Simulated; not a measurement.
How long does MP2 take for SiHTeO2F?

SiHTeO2F (SMILES O[Si]1(F)O[Te]1) has 6 atoms, and is taken here as neutral and with spin multiplicity 1. A run at the MP2/def2-TZVPP level (199 basis functions) finished in 12 s, on 1 thread of an Arm Neoverse V2. Every run below took under a minute.

Neighbour distances include: Si–Te 2.42 Å, Te–O 2.18 Å, Si–F 1.60 Å, Si–O 1.63 Å. Single points, run with an electronic-structure code. Settings: core potential. Each one ran with 1 thread of an Arm Neoverse V2.

Method   Basis                       Energy (hartree)  Correlation energy (hartree)  HOMO–LUMO gap (eV)  Dipole (D)  Wall time  Notes
PBE0     def2-TZVPD (231 functions)  −808.31211        –                             3.24                2.49        15 s       also forces
MP2      def2-TZVPP (199 functions)  −807.23599        −1.29520                      –                   –           12 s       12 frozen orbitals
CCSD(T)  def2-SVP (91 functions)     −806.27902        −0.79753                      –                   –           17 s       12 frozen orbitals

No ratio to PBE0/def2-TZVPD is drawn for MP2/def2-TZVPP or CCSD(T)/def2-SVP, since the runs differ in settings.

Another geometry was used too. Neighbour distances include: Si–Te 2.48 Å, Te–O 2.20 Å, Si–F 1.58 Å, Si–O 1.57 to 1.60 Å. Single point, computed with an electronic-structure code. Settings: def2-SVP (91 functions); no search from other starts; core potential. r²SCAN-D4 took 2.4 s on 1 thread of an Arm Neoverse V2. Result: energy −808.19254 hartree.

The MP2/def2-TZVPP run was launched with:
    dft run input.yaml --threads 1 --pin off --max-ram 2610MiB --events-out events.jsonl --progress --plain --runs-dir runs

Times are wall-clock times, each measured once on a host shared with other jobs, which makes it rough. The times of the program are those of a development build of December 2026. Unless noted, its times include a search for a lower state from other starts. Results belong to these settings; their convergence is not shown here.
